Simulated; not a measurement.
# CH3O: results and run times by method

CH3O (SMILES [CH][OH2+]) has 5 atoms, and is taken here with a charge of +1 and with spin multiplicity 1. A run at the CCSD(T)/def2-TZVPP level (104 basis functions) finished in 5.1 s, on 1 thread of an Arm Neoverse V1.

Neighbour distances: C–O 1.39 Å, O–H 0.98 to 0.99 Å, C–H 1.11 Å. Single points, computed with an electronic-structure code. Each one ran with 1 thread of an Arm Neoverse V1.

| Method | Basis | Energy (hartree) | Correlation energy (hartree) | HOMO–LUMO gap (eV) | Wall time | Notes |
| --- | --- | --- | --- | --- | --- | --- |
| PBE0 | def2-TZVPD (104 functions) | −114.57227 | – | 5.06 | 1.5 s | also forces |
| CCSD(T) | def2-TZVPP (104 functions) | −114.49726 | −0.40629 | – | 5.1 s | 2 frozen orbitals |

No cost ratio is given, since the runs differ in settings.

Another geometry was used too. Neighbour distances: C–O 1.29 Å, O–H 0.99 to 1.01 Å, C–H 1.10 Å. Single point, computed with an electronic-structure code. Settings: def2-SVP (43 functions); no search from other starts. r²SCAN-D4 took 0.77 s on 1 thread of an Arm Neoverse V1. Result: energy −114.49081 hartree.

The CCSD(T)/def2-TZVPP run was launched with `dft run input.yaml --threads 1 --pin off --max-ram 2610MiB --events-out events.jsonl --progress --plain --runs-dir runs`.

Times are wall-clock times, each measured once on a host shared with other jobs, which makes it rough. The program was a development build of December 2026, and later builds may differ in speed. Unless noted, its times include a search for a lower state from other starts. Results belong to these settings; their convergence is not shown here.
